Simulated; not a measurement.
# What PBE and CCSD(T) cost for TcHO3

TcHO3 has 5 atoms, and is taken here with a charge of +1 and with spin multiplicity 2. A run at the CCSD(T)/def2-TZVPP level (163 basis functions) took 9.7 min, on 4 threads of an Arm Neoverse V1, building on an earlier run. Every run below took under ten minutes.

Neighbour distances: Tc–O 1.69 Å, Tc–H 1.67 Å. Single points, run with an electronic-structure code. Settings: unrestricted; no search from other starts; core potential; started from an earlier run. Hardware for each run: 4 threads of an Arm Neoverse V1.
- PBE-D4 (def2-TZVP, 139 functions): 2.1 s; energy −306.65276 hartree
- r²SCAN-D4 (def2-TZVP, 139 functions): 12 s; energy −306.75376 hartree
- PBE0-D4 (def2-TZVP, 139 functions): 5.0 s; energy −306.52349 hartree
- CCSD(T) (def2-TZVPP, 163 functions; 3 frozen orbitals): 9.7 min; energy −306.23125 hartree, correlation energy −1.35649 hartree

No ratio to PBE-D4/def2-TZVP is drawn for r²SCAN-D4/def2-TZVP, PBE0-D4/def2-TZVP or CCSD(T)/def2-TZVPP, because of different settings or a start from an earlier run. ⟨S²⟩ of the unrestricted determinant reaches 1.98, against 0.75 for a pure spin state. The T1 diagnostic reaches 0.090, so coupled cluster is less dependable here than usual.

The CCSD(T)/def2-TZVPP run was launched with `dft run in.yaml --threads 4 --pin off --events-out ev --progress --plain --max-ram 3916MiB`.

Times are wall-clock times, each measured once on a host shared with other jobs, which makes it rough. The program was a development build of December 2026, and later builds may differ in speed. Results belong to these settings; their convergence is not shown here.
